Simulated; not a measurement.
# Timings for SiHBr3: PBE, PBE0 and more

SiHBr3 has 5 atoms, and is taken here with a charge of −1 and with spin multiplicity 2. A run at the PBE0-D4/def2-TZVPD level (223 basis functions) took 23 s, on 4 threads of an Intel Xeon at 2.5 GHz, building on an earlier run. Every run below took under a minute.

Neighbour distances: Si–Br 2.21 Å, Si–H 1.48 Å. Single points, computed with an electronic-structure code. Settings: def2-TZVPD (223 functions); unrestricted; no search from other starts; started from an earlier run. Each run used 4 threads of an Intel Xeon at 2.5 GHz.

| Method | Energy (hartree) | Wall time |
| --- | --- | --- |
| PBE-D4 | −8011.41846 | 7.5 s |
| r²SCAN-D4 | −8012.64749 | 20 s |
| PBE0-D4 | −8011.70814 | 23 s |

No ratio to PBE-D4 is drawn for r²SCAN-D4 or PBE0-D4, because of a start from an earlier run. The highest filled level lies above zero in at least one run, where the extra charge is then held only by the finite basis.

The PBE0-D4 run was launched with `dft run in.yaml --threads 4 --pin off --events-out ev --progress --plain --max-ram 3916MiB`.

Times are wall-clock times, each measured once on a host shared with other jobs, which makes it rough. The program was a development build of December 2026, and later builds may differ in speed. Results belong to these settings; their convergence is not shown here.
